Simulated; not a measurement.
# How long does r²SCAN take for B2P?

The system is a crystal of composition B2P. A relaxation of cell and atoms at the r²SCAN level (6 atoms, 6×6×4 k mesh) finished in 66 s, on 1 thread of an Arm Neoverse N1. Every run below took under five minutes.

Starting cell: 6 atoms, space group P6_3/mmc, edges of 4.194, 4.194 and 4.728 Å, angles of 90°, 90° and 120°, 12.00 Å³ per atom. Relaxation of cell and atoms, computed with an electronic-structure code. Settings: plane waves to 500 eV with PAW; a 6×6×4 k mesh; no spin polarisation. r²SCAN took 66 s on 1 thread of an Arm Neoverse N1. Result: relaxed volume 9.26 Å³/atom, no gap.

Starting cell: 6 atoms, space group P6_3/mmc, edges of 3.842, 3.842 and 4.956 Å, angles of 90°, 90° and 120°, 10.56 Å³ per atom. Relaxation of cell and atoms, computed with an electronic-structure code. Settings: plane waves to 420 eV with PAW; a 6×6×4 k mesh; no spin polarisation. PBE took 5.2 s on 1 thread of an Intel Xeon 6975P-C (Granite Rapids). Result: relaxed volume 8.95 Å³/atom, no gap.

The r²SCAN run was launched with `dft run input.yaml --threads 1 --pin off --max-ram 2560MiB --backend cpu --events-out ev --progress --plain --runs-dir out`.

Each time is the wall time of a single run on a shared host, where other jobs can slow it. The times of the program are those of a development build of December 2026. Results belong to these settings; their convergence is not shown here.
